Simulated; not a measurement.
# The cost of calculations on CZr

CZr has 2 atoms, and is taken here as neutral and with spin multiplicity 7, which need not be its ground state. A run at the B2PLYP/def2-QZVPP level (138 basis functions) took 11 s, on one NVIDIA H100 GPU and 2 threads of an AMD EPYC 7R13 (Zen 3). Every run below took under a minute.

Neighbour distances: Zr–C 1.93 Å. Single points, computed with an electronic-structure code. Settings: unrestricted; core potential.

| Method | Basis | Energy (hartree) | Correlation energy (hartree) | Wall time | Hardware | Notes |
| --- | --- | --- | --- | --- | --- | --- |
| BLYP | def2-QZVPP (138 functions) | −84.80319 | – | 21 s | 1 × NVIDIA H100 + 2 threads, AMD EPYC 7R13 (Zen 3) |  |
| PBE | def2-QZVPP (138 functions) | −84.81073 | – | 22 s | 1 × NVIDIA H100 + 2 threads, AMD EPYC 7R13 (Zen 3) |  |
| B97M-V | def2-QZVPP (138 functions) | −84.86482 | – | 40 s | 1 × NVIDIA H100 + 2 threads, AMD EPYC 7R13 (Zen 3) |  |
| r²SCAN | def2-QZVPP (138 functions) | −84.85932 | – | 28 s | 1 × NVIDIA H100 + 2 threads, AMD EPYC 7R13 (Zen 3) |  |
| HF | def2-QZVPP (138 functions) | −84.20329 | – | 12 s | 1 thread, AMD EPYC 7R13 (Zen 3) |  |
| B3LYP | def2-QZVPP (138 functions) | −84.86117 | – | 6.0 s | 1 × NVIDIA H100 + 2 threads, AMD EPYC 7R13 (Zen 3) |  |
| PBE0 | def2-QZVPP (138 functions) | −84.79531 | – | 7.0 s | 1 × NVIDIA H100 + 2 threads, AMD EPYC 7R13 (Zen 3) |  |
| ωB97M-V | def2-QZVPP (138 functions) | −84.74831 | – | 14 s | 1 × NVIDIA H100 + 2 threads, AMD EPYC 7R13 (Zen 3) |  |
| B2PLYP | def2-QZVPP (138 functions) | −84.65142 | – | 11 s | 1 × NVIDIA H100 + 2 threads, AMD EPYC 7R13 (Zen 3) | 5 frozen orbitals |
| RPA@PBE | def2-SVP (45 functions) | −84.35687 | −0.24025 | 16 s | 1 thread, Arm Neoverse V1 | 5 frozen orbitals |

No ratio to PBE/def2-QZVPP is drawn for the higher levels, because of different hardware or settings or searches for a lower state.

The B2PLYP/def2-QZVPP run was launched with `dft run in.yaml --threads 2 --pin off --events-out ev --progress --plain --max-ram 24576MiB --backend cuda --devices 0, --max-vram 18GiB`.

Each time is the wall time of a single run on a shared host, where other jobs can slow it. Other jobs may have used the GPU too. The program was a development build of December 2026, and later builds may differ in speed. Unless noted, its times include a search for a lower state from other starts. The results hold for the settings shown, and need not be converged.
